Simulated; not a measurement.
# The cost of calculations on PdNiGe2

The system is a crystal of composition PdNiGe2. A run at the r²SCAN level (8 atoms, 10×6×8 k mesh) needed 4.2 min, on 4 threads of an Arm Neoverse V2. Every run below took under five minutes.

Cell: 8 atoms, space group Pmc2_1, edges of 3.492, 6.119 and 5.668 Å, angles of 90°, 15.14 Å³ per atom. Single points with forces, stress, bands on a path, DOS, Bader charges, populations and fields on a grid, run with an electronic-structure code. Settings: a 10×6×8 k mesh; no spin polarisation. Hardware for each run: 4 threads of an Arm Neoverse V2.

| Method | Basis | Gap (eV) | Pressure (GPa) | Largest force (eV/Å) | Wall time |
| --- | --- | --- | --- | --- | --- |
| PBE | PAW, 420 eV | none | 0.0 | 0.006 | 2.3 min |
| r²SCAN | PAW, 500 eV | none | −4.3 | 0.148 | 4.2 min |

No cost ratio is given, since the runs differ in settings.

The r²SCAN run was launched with `dft run input.yaml --threads 4 --pin off --max-ram 8192MiB --backend cpu --events-out ev --progress --plain --runs-dir out`.

Each time is the wall time of a single run on a shared host, where other jobs can slow it. The program was a development build of December 2026, and later builds may differ in speed. Results belong to these settings; their convergence is not shown here.
